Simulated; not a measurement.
# Timings for C3HFNa: PBE0, MP2 and more

C3HFNa has 6 atoms, and is taken here as neutral and with spin multiplicity 2. A run at the MP2/def2-TZVPP level (170 basis functions) needed 5.1 s, on 2 threads of an Arm Neoverse V2. Every run below took under a minute.

Neighbour distances include: Na–F 2.39 Å, Na–C 2.38 to 2.87 Å, C–F 1.44 Å, C–C 1.27 to 1.35 Å. Single points, computed with an electronic-structure code. Settings: unrestricted. Each run used 2 threads of an Arm Neoverse V2.

| Method | Basis | Energy (hartree) | Correlation energy (hartree) | Dipole (D) | Wall time | Notes |
| --- | --- | --- | --- | --- | --- | --- |
| PBE0 | def2-TZVPD (195 functions) | −376.67731 | – | 6.70 | 8.7 s | also forces |
| MP2 | def2-TZVPP (170 functions) | −376.29216 | −0.83826 | – | 5.1 s | 5 frozen orbitals |
| CCSD(T) | def2-SVP (76 functions) | −375.72575 | −0.58553 | – | 12 s | 5 frozen orbitals |

No ratio to PBE0/def2-TZVPD is drawn for MP2/def2-TZVPP or CCSD(T)/def2-SVP, since the runs differ in settings. ⟨S²⟩ of the unrestricted determinant reaches 0.94, against 0.75 for a pure spin state.

The MP2/def2-TZVPP run was launched with `dft run input.yaml --threads 2 --pin off --max-ram 4350MiB --events-out events.jsonl --progress --plain --runs-dir runs`.

Times are wall-clock times, each measured once on a host shared with other jobs, which makes it rough. The times of the program are those of a development build of December 2026. Unless noted, its times include a search for a lower state from other starts. Results belong to these settings; their convergence is not shown here.
